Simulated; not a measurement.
# The cost of calculations on Mn2O

Mn2O has 3 atoms, and is taken here as neutral and with spin multiplicity 1. A run at the PBE0-D4/def2-TZVP level (121 basis functions) took 84 s, on 4 threads of an Intel Xeon at 2.5 GHz.

Neighbour distances: Mn–O 1.71 to 1.92 Å. Single points, computed with an electronic-structure code. Settings: def2-TZVP (121 functions). Each run used 4 threads of an Intel Xeon at 2.5 GHz.

| Method | Energy (hartree) | HOMO–LUMO gap (eV) | Wall time | Notes |
| --- | --- | --- | --- | --- |
| PBE-D4 | −2376.49642 | – | 44 s | no search from other starts; started from an earlier run |
| r²SCAN-D4 | −2376.88546 | 0.63 | 43 s | no search from other starts; started from an earlier run |
| PBE0-D4 | −2376.42714 | 2.19 | 84 s |  |

No ratio to PBE-D4 is drawn for r²SCAN-D4 or PBE0-D4, because of different settings or a start from an earlier run.

The PBE0-D4 run was launched with `dft run in.yaml --threads 4 --pin off --events-out ev --progress --plain --max-ram 3916MiB`.

Times are wall-clock times, each measured once on a host shared with other jobs, which makes it rough. The program was a development build of December 2026, and later builds may differ in speed. Unless noted, its times include a search for a lower state from other starts. The results hold for the settings shown, and need not be converged.
